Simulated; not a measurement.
How long does RPA@HF take for VNHCl3?

VNHCl3 has 6 atoms, and is taken here with a charge of +1 and with spin multiplicity 2. A run at the RPA@HF/cc-pVTZ-DK level (214 basis functions) finished in 2.6 min, on 4 threads of an Arm Neoverse V2. Every run below took under five minutes.

Neighbour distances: V–Cl 2.16 Å, V–N 1.60 Å, N–H 1.03 Å. Single points, run with an electronic-structure code. Settings: unrestricted.

Method     Basis                       Energy (hartree)  Correlation energy (hartree)  Wall time  Hardware                    Notes
PBE-D4     def2-TZVP (193 functions)   −2379.01526       –                             12 s       2 threads, Arm Neoverse V2  no search from other starts; started from an earlier run
r²SCAN-D4  def2-TZVP (193 functions)   −2379.69068       –                             48 s       2 threads, Arm Neoverse V2  no search from other starts; started from an earlier run
PBE0-D4    def2-TZVP (193 functions)   −2379.06693       –                             28 s       2 threads, Arm Neoverse V2  no search from other starts; started from an earlier run
RPA@HF     cc-pVTZ-DK (214 functions)  −2387.07927       −1.33869                      2.6 min    4 threads, Arm Neoverse V2  21 frozen orbitals

No ratio to PBE-D4/def2-TZVP is drawn for r²SCAN-D4/def2-TZVP, PBE0-D4/def2-TZVP or RPA@HF/cc-pVTZ-DK, because of different hardware or settings or a start from an earlier run. ⟨S²⟩ of the unrestricted determinant reaches 2.16, against 0.75 for a pure spin state.

The RPA@HF/cc-pVTZ-DK run was launched with:
    dft run in.yaml --threads 4 --pin off --events-out ev --progress --plain --max-ram 3916MiB

Each time is the wall time of a single run on a host shared with other jobs, which makes it rough. The times of the program are those of a development build of December 2026. Unless noted, its times include a search for a lower state from other starts. The results hold for the settings shown, and need not be converged.
